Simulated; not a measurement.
# How long does HSE06 take for GaC52?

The system is a supercell of composition GaC52. A run at the HSE06 level (53 atoms, 1×1×1 shifted k mesh) needed 63 s, on one NVIDIA H100 GPU and 2 threads of an AMD EPYC 7R13 (Zen 3), building on an earlier run. Every run below took under five minutes.

Cell: 53 atoms, edges of 7.577 Å, angles of 60°, 5.80 Å³ per atom. Single points with forces, run with an electronic-structure code. Settings: spin-polarised; total moment held. Each one ran with one NVIDIA H100 GPU and 2 threads of an AMD EPYC 7R13 (Zen 3).

| Method | Basis | k mesh | Gap (eV) | Largest force (eV/Å) | Net moment (μB) | Wall time | Notes |
| --- | --- | --- | --- | --- | --- | --- | --- |
| r²SCAN | PAW (an earlier set), 500 eV | 2×2×2 shifted | none | 0.139 | 1.00 | 15 s |  |
| HSE06 | PAW (an earlier set), 420 eV | 1×1×1 shifted | – | 0.787 | – | 63 s | started from an earlier run; also populations, field gradients and analysis of states |

No ratio is drawn from the two times, since the runs differ in settings. At one k point in this cell, the results of HSE06 may be off.

Times are wall-clock times, each measured once on a host shared with other jobs, which makes it rough. Other jobs may have used the GPU too. The program was a development build of December 2026, and later builds may differ in speed. With spin, its times can include a search for a lower state. The 1×1×1 and 2×2×2 meshes are coarse, and a denser one would cost more. The results hold for the settings shown, and need not be converged.
